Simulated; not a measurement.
# SnSi2NH: results and run times by method

SnSi2NH (SMILES N1=[Si]=[SnH][Si]1) has 5 atoms, and is taken here as neutral and with spin multiplicity 3, which need not be its ground state. A run at the r²SCAN-D4/def2-SVP level (81 basis functions) finished in 1.5 s, on 2 threads of an Intel Xeon 6975P-C (Granite Rapids). Every run below took under ten seconds.

Neighbour distances: Sn–Si 2.74 Å, Si–N 1.68 Å, Sn–H 1.89 Å. Single points, run with an electronic-structure code. Settings: unrestricted. Hardware for each run: 2 threads of an Intel Xeon 6975P-C (Granite Rapids).
- r²SCAN-D4 (def2-SVP, 81 functions; no search from other starts; core potential): 1.5 s; energy −848.34562 hartree
- HF (STO-3G, 51 functions): 3.3 s; energy −6588.69228 hartree

No cost ratio is given, since the runs differ in settings.

The r²SCAN-D4/def2-SVP run was launched with `dft run input.yaml --threads 2 --pin off --max-ram 4350MiB --events-out events.jsonl --progress --plain --runs-dir runs`.

Times are wall-clock times, each measured once on a shared host, where other jobs can slow it. The times of the program are those of a development build of December 2026. Unless noted, its times include a search for a lower state from other starts. Results belong to these settings; their convergence is not shown here.
